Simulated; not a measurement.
# CH4AlBO: results and run times by method

CH4AlBO has 8 atoms, and is taken here as neutral and with spin multiplicity 1. A run at the r²SCAN-D4/def2-SVP level (80 basis functions) needed 2.1 s, on 1 thread of an AMD EPYC 7R43 (Zen 3). Every run below took under ten seconds.

Neighbour distances include: Al–O 1.95 Å, Al–C 2.21 Å, Al–B 2.13 Å, B–O 1.24 Å. Single points, run with an electronic-structure code. Hardware for each run: 1 thread of an AMD EPYC 7R43 (Zen 3).
- r²SCAN-D4 (def2-SVP, 80 functions; no search from other starts): 2.1 s; energy −382.76670 hartree
- HF (STO-3G, 28 functions): 0.22 s; energy −376.98812 hartree

No ratio is drawn from the two times, since the runs differ in settings.

The r²SCAN-D4/def2-SVP run was launched with `dft run input.yaml --threads 1 --pin off --max-ram 2610MiB --events-out events.jsonl --progress --plain --runs-dir runs`.

Each time is the wall time of a single run on a shared host, where other jobs can slow it. The program was a development build of December 2026, and later builds may differ in speed. Unless noted, its times include a search for a lower state from other starts. The results hold for the settings shown, and need not be converged.
